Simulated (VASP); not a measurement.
# W3SbCl24: results and run times by method

The system is a supercell of composition W3SbCl24 with a charge of −1 per cell. A run at the r²SCAN level (28 atoms, 2×2×2 k mesh) finished in 20 min in VASP, with 1 MPI rank on an AMD EPYC (Zen 5).

Cell: 28 atoms, edges of 8.963 Å, angles of 85.6°, 25.50 Å³ per atom. Single points with forces and stress, computed with VASP 6.6.1. Settings: a 2×2×2 k mesh; no spin polarisation.
- PBE (plane waves to 520 eV with PAW (Cl, Sb, W_sv)): 5.5 min with 1 MPI rank on an Intel Xeon 6975P-C (Granite Rapids); largest force 0.033 eV/Å
- r²SCAN (plane waves to 440 eV with PAW (Cl, Sb, W_sv); also field gradients): 20 min with 1 MPI rank on an AMD EPYC (Zen 5); largest force 0.262 eV/Å

No ratio is drawn from the two times, since the runs differ in hardware and settings. The time of r²SCAN includes a first step with PBE, which took 5.3 min.

Each step of the r²SCAN run was launched with `mpirun -np 1 vasp_std > vasp.out`.

Each time is the wall time of a single run on a shared host, where other jobs can slow it. Results belong to these settings; their convergence is not shown here.
